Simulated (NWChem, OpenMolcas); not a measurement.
# GeSiH3OCl: results and run times by method

GeSiH3OCl (SMILES Cl[SiH]1[O][GeH2]1) has 7 atoms, and is taken here as neutral and with spin multiplicity 3, which need not be its ground state. A run at the CCSD(T)/6-31G* level (88 basis functions) finished in 58 s in OpenMolcas, on 1 thread of an Intel Xeon 6975P-C (Granite Rapids).

Neighbour distances include: Ge–Si 2.25 Å, Ge–O 1.90 Å, Si–Cl 2.04 Å, Si–O 1.63 Å. Single points, computed with OpenMolcas 26.06. Settings: 6-31G* (88 functions). Hardware for each run: 1 thread of an Intel Xeon 6975P-C (Granite Rapids).

| Method | Energy (hartree) | Dipole (D) | Wall time | Notes |
| --- | --- | --- | --- | --- |
| BLYP | −2903.34593 | 1.10 | 33 s | unrestricted |
| PBE | −2902.58643 | 1.10 | 34 s | unrestricted |
| TPSS | −2903.34941 | 1.10 | 50 s | unrestricted |
| r²SCAN | −2903.21581 | 1.24 | 46 s | unrestricted |
| HF | −2899.99684 | 1.57 | 9.6 s | unrestricted |
| B3LYP | −2903.39004 | 1.28 | 32 s | unrestricted |
| BHLYP | −2903.24898 | 1.46 | 35 s | unrestricted |
| PBE0 | −2902.70208 | 1.31 | 34 s | unrestricted |
| CCSD(T) | −2900.65616 | – | 58 s | 20 frozen orbitals; restricted open-shell |

At the same numerical settings on the same kind of machine, r²SCAN took about 1.3 times as long as PBE, and PBE0 about as long. No ratio to PBE is drawn for CCSD(T), since the runs differ in settings.

The geometry is the same as above. Single points, run with NWChem 7.3.0. Settings: 6-31G* (88 functions); unrestricted. Hardware for each run: 1 thread of an Intel Xeon Platinum 8259CL (Cascade Lake).

| Method | Energy (hartree) | Correlation energy (hartree) | Dipole (D) | Notes |
| --- | --- | --- | --- | --- |
| PBE0 | −2902.70208 | – | 1.31 |  |
| MP2 | −2900.61466 | −0.61783 | – | 20 frozen orbitals |

The CCSD(T) run was launched with `pymolcas job.inp > job.log`.

Times are wall-clock times, each measured once on a host shared with other jobs, which makes it rough. Results belong to these settings; their convergence is not shown here.
